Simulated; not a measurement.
# How long does PBE0 take for C3H5AlCl2?

C3H5AlCl2 has 11 atoms, and is taken here as neutral and with spin multiplicity 3, which need not be its ground state. A run at the PBE0/def2-SVPD level (178 basis functions) took 13 s, on 2 threads of an Arm Neoverse V1. Every run below took under a minute.

Neighbour distances: Al–Cl 2.10 Å, Al–C 1.91 Å, C–C 1.35 to 1.49 Å, C–H 1.10 Å. Single point, run with an electronic-structure code. Settings: def2-SVPD (178 functions); unrestricted. PBE0 took 13 s on 2 threads of an Arm Neoverse V1. Result: energy −1279.16141 hartree.

Another geometry was used too. Neighbour distances: Al–Cl 2.03 to 2.04 Å, Al–C 1.97 Å, C–C 1.34 to 1.49 Å, C–H 1.09 Å. Single point, run with an electronic-structure code. Settings: def2-SVP (121 functions); unrestricted; no search from other starts. r²SCAN-D4 took 5.4 s on 2 threads of an Arm Neoverse V1. Result: energy −1279.54207 hartree.

The PBE0/def2-SVPD run was launched with `dft run input.yaml --threads 2 --pin off --max-ram 5220MiB --events-out events.jsonl --progress --plain --runs-dir runs`.

Times are wall-clock times, each measured once on a host shared with other jobs, which makes it rough. The times of the program are those of a development build of December 2026. Unless noted, its times include a search for a lower state from other starts. Results belong to these settings; their convergence is not shown here.
